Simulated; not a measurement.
# Timings for InSiH5O: r²SCAN and PBE0

InSiH5O (SMILES [SiH3][O][InH2]) has 8 atoms, and is taken here as neutral and with spin multiplicity 3, which need not be its ground state. A run at the PBE0/def2-TZVPD level (184 basis functions) needed 45 s, on 1 thread of an Intel Xeon Platinum 8259CL (Cascade Lake).

Neighbour distances: In–O 2.01 Å, Si–O 1.64 Å, In–H 1.71 to 1.72 Å, Si–H 1.50 Å. Single point, computed with an electronic-structure code. Settings: def2-TZVPD (184 functions); unrestricted; core potential. PBE0 took 45 s on 1 thread of an Intel Xeon Platinum 8259CL (Cascade Lake). Result: energy −557.54072 hartree.

Another geometry was used too. Neighbour distances: In–O 1.94 Å, Si–O 1.62 Å, In–H 1.70 to 1.71 Å, Si–H 1.47 Å. Single point, run with an electronic-structure code. Settings: def2-SVP (83 functions); unrestricted; no search from other starts; core potential. r²SCAN-D4 took 4.8 s on 1 thread of an Intel Xeon Platinum 8259CL (Cascade Lake). Result: energy −557.55274 hartree.

The PBE0/def2-TZVPD run was launched with `dft run input.yaml --threads 1 --pin off --max-ram 2610MiB --events-out events.jsonl --progress --plain --runs-dir runs`.

Each time is the wall time of a single run on a shared host, where other jobs can slow it. The times of the program are those of a development build of December 2026. Unless noted, its times include a search for a lower state from other starts. The results hold for the settings shown, and need not be converged.
